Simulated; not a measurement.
# Timings for Si7HO16: PBE, HSE06 and more

The system is a supercell of composition Si7HO16. A run at the HSE06 level (24 atoms, 1×1×1 shifted k mesh) finished in 75 s, on 8 threads of an Intel Xeon at 2.5 GHz (Skylake/Cascade Lake), building on an earlier run. Every run below took under five minutes.

Cell: 24 atoms, edges of 8.726, 8.726 and 7.186 Å, angles of 65.7°, 65.7° and 48.6°, 15.27 Å³ per atom. Single points with forces, computed with an electronic-structure code. Settings: a 1×1×1 shifted k mesh; spin-polarised; total moment held. Hardware for each run: 8 threads of an Intel Xeon at 2.5 GHz (Skylake/Cascade Lake).
- LDA (plane waves to 420 eV with PAW (an earlier set)): 12 s; gap 0.10 eV, largest force 0.739 eV/Å, net moment 1.00 μB
- PBE (plane waves to 550 eV with PAW (an earlier set)): 17 s; gap 0.40 eV, largest force 0.017 eV/Å, net moment 1.00 μB
- r²SCAN (plane waves to 500 eV with PAW (an earlier set)): 28 s; gap 1.36 eV, largest force 0.811 eV/Å, net moment 1.00 μB
- HSE06 (plane waves to 420 eV with PAW (an earlier set); started from an earlier run; also populations, field gradients and analysis of states): 75 s; gap 2.97 eV, largest force 1.247 eV/Å, net moment 1.00 μB

No ratio to PBE is drawn for r²SCAN or HSE06, since the runs differ in settings. The gap is 2.87 eV wider with HSE06 than with LDA.

The HSE06 run was launched with `dft run input.yaml --threads 8 --pin off --max-ram 19783MiB --backend cpu --events-out ev --progress --plain --runs-dir out`.

Times are wall-clock times, each measured once on a host shared with other jobs, which makes it rough. The program was a development build of December 2026, and later builds may differ in speed. With spin, its times can include a search for a lower state. Gaps lie between the cell's highest filled and lowest empty level on the k mesh. The 1×1×1 mesh is coarse, and a denser one would cost more. The results hold for the settings shown, and need not be converged.
